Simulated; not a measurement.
# Be8O8 at 8 levels of theory: results, times and hardware

Be8O8 has 16 atoms, and is taken here as neutral and with spin multiplicity 1. A run at the MP2/def2-SVP level (184 basis functions) finished in 4.5 s, on 4 threads of an Arm Neoverse V1, building on an earlier run. Every run below took under five minutes.

Neighbour distances: Be–O 1.54 to 1.66 Å, Be–Be 2.05 to 2.11 Å. Single points, computed with an electronic-structure code. Settings: no search from other starts. Each run used 4 threads of an Arm Neoverse V1.

| Method | Basis | Energy (hartree) | Correlation energy (hartree) | HOMO–LUMO gap (eV) | Wall time | Notes |
| --- | --- | --- | --- | --- | --- | --- |
| PBE-D4 | def2-TZVP (400 functions) | −720.30171 | – | 4.94 | 11 s | started from an earlier run |
| r²SCAN-D4 | def2-TZVP (400 functions) | −720.82854 | – | 5.77 | 23 s | started from an earlier run |
| HF | 6-31G (144 functions) | −716.94053 | – | 14.81 | 1.6 s |  |
| B3LYP-D4 | 6-31G (144 functions) | −720.83005 | – | 7.21 | 4.7 s |  |
| PBE0-D4 | def2-TZVP (400 functions) | −720.33330 | – | 7.27 | 31 s | started from an earlier run; also forces |
| r²SCANh-D4 | def2-TZVP (400 functions) | −720.78980 | – | 6.60 | 31 s | started from an earlier run |
| PBE-QIDH | def2-TZVP (400 functions) | −720.27979 | – | – | 2.2 min | 8 frozen orbitals; started from an earlier run; also forces |
| MP2 | def2-SVP (184 functions) | −718.17289 | −1.70834 | – | 4.5 s | 8 frozen orbitals; started from an earlier run |

At the same numerical settings on the same kind of machine, B3LYP-D4/6-31G took about 2.9 times as long as HF/6-31G. No ratio to HF/6-31G is drawn for the other higher levels, since the runs differ in settings.

The MP2/def2-SVP run was launched with `dft run in.yaml --threads 4 --pin off --events-out ev --progress --plain --max-ram 6963MiB`.

Each time is the wall time of a single run on a host shared with other jobs, which makes it rough. The times of the program are those of a development build of December 2026. Results belong to these settings; their convergence is not shown here.
